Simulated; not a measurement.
# C3H9AlO2: results and run times by method

C3H9AlO2 has 15 atoms, and is taken here with a charge of +1 and with spin multiplicity 2. A run at the MP2/def2-TZVPP level (323 basis functions) took 25 s, on one NVIDIA H100 GPU and 1 thread of an AMD EPYC 7R13 (Zen 3).

Neighbour distances: Al–O 1.70 Å, Al–C 1.94 Å, C–O 1.38 Å, C–H 1.10 to 1.11 Å. The geometry need not be a minimum. Single points, computed with an electronic-structure code. Settings: unrestricted.

| Method | Basis | Energy (hartree) | Correlation energy (hartree) | Wall time | Hardware | Notes |
| --- | --- | --- | --- | --- | --- | --- |
| PBE | def2-SVP (133 functions) | −511.61794 | – | 47 s | 1 thread, AMD EPYC 7R13 (Zen 3) |  |
| r²SCAN | def2-SVP (133 functions) | −511.90318 | – | 91 s | 1 thread, AMD EPYC 7R13 (Zen 3) |  |
| B3LYP | def2-SVP (133 functions) | −512.10083 | – | 42 s | 1 thread, AMD EPYC 7R13 (Zen 3) |  |
| PBE0 | def2-SVP (133 functions) | −511.64808 | – | 35 s | 1 thread, AMD EPYC 7R13 (Zen 3) |  |
| ωB97M-V | def2-SVP (133 functions) | −511.91549 | – | 99 s | 1 thread, AMD EPYC 7R13 (Zen 3) |  |
| B2PLYP | def2-SVP (133 functions) | −511.67031 | – | 46 s | 1 thread, AMD EPYC 7R13 (Zen 3) | 10 frozen orbitals |
| MP2 | def2-TZVPP (323 functions) | −511.38675 | −1.01595 | 25 s | 1 × NVIDIA H100 + 1 thread, AMD EPYC 7R13 (Zen 3) | 10 frozen orbitals |

No ratio to PBE/def2-SVP is drawn for the higher levels, because of different hardware or settings or searches for a lower state.

The MP2/def2-TZVPP run was launched with `dft run in.yaml --threads 1 --pin off --events-out ev --progress --plain --max-ram 16896MiB --backend cuda --devices 0, --max-vram 18GiB`.

Times are wall-clock times, each measured once on a host shared with other jobs, which makes it rough. Other jobs may have used the GPU too. The program was a development build of December 2026, and later builds may differ in speed. Unless noted, its times include a search for a lower state from other starts. Results belong to these settings; their convergence is not shown here.
